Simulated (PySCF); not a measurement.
# What PBE and CCSD(T) cost for GaHSI2

GaHSI2 has 5 atoms, and is taken here as neutral and with spin multiplicity 1. A run at the CCSD(T)/def2-SVP level (107 basis functions) finished in 77 s in PySCF, on 4 threads of an Arm Neoverse V2. Every run below took under five minutes.

Neighbour distances: Ga–I 2.47 Å, Ga–S 2.19 Å, S–H 1.34 Å. Single points, run with PySCF 2.14.0. Settings: def2-TZVPP (204 functions); density fitting; core potential. Each run used 2 threads of an Intel Xeon 6975P-C (Granite Rapids).

| Method | Energy (hartree) | HOMO–LUMO gap (eV) | Dipole (D) | Wall time | Notes |
| --- | --- | --- | --- | --- | --- |
| PBE-D4 | −2918.75284 | 3.83 | 0.79 | 33 s |  |
| SVWN5 | −2914.04167 | 3.71 | 0.85 | 22 s |  |
| r²SCAN-D4 | −2919.43179 | 4.34 | 0.83 | 35 s |  |
| B3LYP-D4 | −2919.50014 | 5.24 | 0.81 | 17 s |  |
| PBE0-D4 | −2918.87702 | 5.77 | 0.82 | 23 s |  |
| ωB97M-V | −2919.07261 | 9.67 | 0.83 | 51 s |  |
| PBE-QIDH | −2917.97957 | – | – | 12 s | 27 frozen orbitals |

With matching settings and hardware, r²SCAN-D4 took about 1.1 times as long as PBE-D4, ωB97M-V about 1.6 times and PBE-QIDH about 0.36 times. A ratio under one can come from fewer iterations or a quieter host.

Neighbour distances: Ga–I 2.47 Å, Ga–S 2.19 Å, S–H 1.34 Å. Single points, run with PySCF 2.14.0. Settings: density fitting; core potential. Hardware for each run: 4 threads of an Arm Neoverse V2.

| Method | Basis | Energy (hartree) | Correlation energy (hartree) | Wall time | Notes |
| --- | --- | --- | --- | --- | --- |
| MP2 | def2-TZVPP (204 functions) | −2916.24330 | −1.38103 | 6.6 s | 22 frozen orbitals |
| CCSD(T) | def2-SVP (107 functions) | −2915.06217 | −0.60638 | 77 s | 22 frozen orbitals |

No cost ratio is given, since the runs differ in settings.

The CCSD(T)/def2-SVP run was launched with `python input.py`.

Each time is the wall time of a single run on a host shared with other jobs, which makes it rough. The results hold for the settings shown, and need not be converged.
